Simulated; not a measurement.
# How long does CCSD(T) take for C4H7FO?

C4H7FO (SMILES C=CCOCF) has 13 atoms, and is taken here as neutral and with spin multiplicity 1. A run at the CCSD(T)/def2-TZVPP level (284 basis functions) finished in 7.5 min, on 4 threads of an Arm Neoverse V1.

Neighbour distances: C–F 1.38 Å, C–O 1.36 to 1.42 Å, C–C 1.32 to 1.49 Å, C–H 1.08 to 1.10 Å. Single points, computed with an electronic-structure code. Each run used 4 threads of an Arm Neoverse V1.

| Method | Basis | Energy (hartree) | Correlation energy (hartree) | HOMO–LUMO gap (eV) | Dipole (D) | Wall time | Notes |
| --- | --- | --- | --- | --- | --- | --- | --- |
| PBE-D4 | def2-TZVPP (284 functions) | −331.42196 | – | 5.51 | 1.48 | 3.1 s | also forces |
| r²SCAN-D4 | def2-TZVPP (284 functions) | −331.62746 | – | 5.99 | 1.55 | 6.0 s | also forces |
| B3LYP-D4 | def2-TZVPP (284 functions) | −331.82369 | – | 7.33 | 1.60 | 6.0 s | also forces |
| PBE0-D4 | def2-TZVPP (284 functions) | −331.44004 | – | 7.80 | – | 3.5 s |  |
| ωB97X-V | def2-TZVPP (284 functions) | −331.69843 | – | 12.46 | – | 9.5 s |  |
| B2PLYP | def2-TZVPP (284 functions) | −331.55516 | – | – | – | 7.5 s | 6 frozen orbitals |
| MP2 | def2-QZVPP (552 functions) | −331.19523 | −1.23078 | – | – | 34 s | 6 frozen orbitals |
| CCSD(T) | def2-TZVPP (284 functions) | −331.17965 | −1.23018 | – | – | 7.5 min | 6 frozen orbitals |

At the same numerical settings on the same kind of machine, r²SCAN-D4/def2-TZVPP took about 1.9 times as long as PBE-D4/def2-TZVPP, and B3LYP-D4/def2-TZVPP about 1.9 times. No ratio to PBE-D4/def2-TZVPP is drawn for the other higher levels, since the runs differ in settings.

The CCSD(T)/def2-TZVPP run was launched with `dft run in.yaml --threads 4 --pin off --events-out ev --progress --plain --max-ram 10444MiB`.

Times are wall-clock times, each measured once on a host shared with other jobs, which makes it rough. The program was a development build of December 2026, and later builds may differ in speed. Unless noted, its times include a search for a lower state from other starts. Results belong to these settings; their convergence is not shown here.
